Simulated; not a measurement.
# C2H8OSn at 2 levels of theory: results, times and hardware

C2H8OSn has 12 atoms, and is taken here as neutral and with spin multiplicity 1. A run at the r²SCAN-D4/def2-SVP level (108 basis functions) finished in 2.4 s, on 2 threads of an Arm Neoverse V1. Every run below took under ten seconds.

Neighbour distances include: Sn–O 2.52 Å, C–O 1.42 Å, C–C 1.52 Å, Sn–H 1.82 to 1.83 Å. Single points, run with an electronic-structure code. Each run used 2 threads of an Arm Neoverse V1.

| Method | Basis | Energy (hartree) | Wall time | Notes |
| --- | --- | --- | --- | --- |
| r²SCAN-D4 | def2-SVP (108 functions) | −370.38246 | 2.4 s | no search from other starts; core potential |
| HF | STO-3G (50 functions) | −6116.53280 | 0.56 s |  |

No cost ratio is given, since the runs differ in settings.

The r²SCAN-D4/def2-SVP run was launched with `dft run input.yaml --threads 2 --pin off --max-ram 4350MiB --events-out events.jsonl --progress --plain --runs-dir runs`.

Each time is the wall time of a single run on a host shared with other jobs, which makes it rough. The program was a development build of December 2026, and later builds may differ in speed. Unless noted, its times include a search for a lower state from other starts. Results belong to these settings; their convergence is not shown here.
